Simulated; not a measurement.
Si22P at 2 levels of theory: results, times and hardware

The system is a supercell of composition Si22P. A run at the HSE06 level (23 atoms, 1×1×1 shifted k mesh) finished in 8.8 s, on one NVIDIA H100 GPU and 4 threads of an AMD EPYC 7R13 (Zen 3). Every run below took under ten seconds.

Cell: 23 atoms, edges of 7.683, 7.683 and 11.525 Å, angles of 60°, 20.92 Å³ per atom. Single point with forces, populations and analysis of states, computed with an electronic-structure code. Settings: plane waves to 420 eV with PAW; a 1×1×1 shifted k mesh; spin-polarised; symmetry off. HSE06 took 8.8 s on one NVIDIA H100 GPU and 4 threads of an AMD EPYC 7R13 (Zen 3). Result: largest force 0.132 eV/Å.

At one k point in this cell, the results of HSE06 may be off.

Starting cell: 23 atoms, edges of 7.683, 7.683 and 11.525 Å, angles of 60°, 20.92 Å³ per atom. Its atoms' positions may differ from those above. Relaxation of the atoms, computed with an electronic-structure code. Further output: populations. Settings: plane waves to 420 eV with PAW; a 1×1×1 shifted k mesh; spin-polarised; symmetry off. PBEsol took 4.9 s on one NVIDIA H100 GPU and 4 threads of an AMD EPYC 7R13 (Zen 3). Result: gap 0.38 eV, net moment 1.00 μB.

The HSE06 run was launched with:
    dft run in.yaml --threads 4 --pin off --max-ram 42750MiB --runs-dir r --events-out ev --progress --plain --backend cuda --devices 0, --max-vram 37GiB

Times are wall-clock times, each measured once on a host shared with other jobs, which makes it rough. Other jobs may have used the GPU too. The times of the program are those of a development build of December 2026. With spin, its times can include a search for a lower state. Gaps lie between the cell's highest filled and lowest empty level on the k mesh. The 1×1×1 mesh is coarse, and a denser one would cost more. Results belong to these settings; their convergence is not shown here.
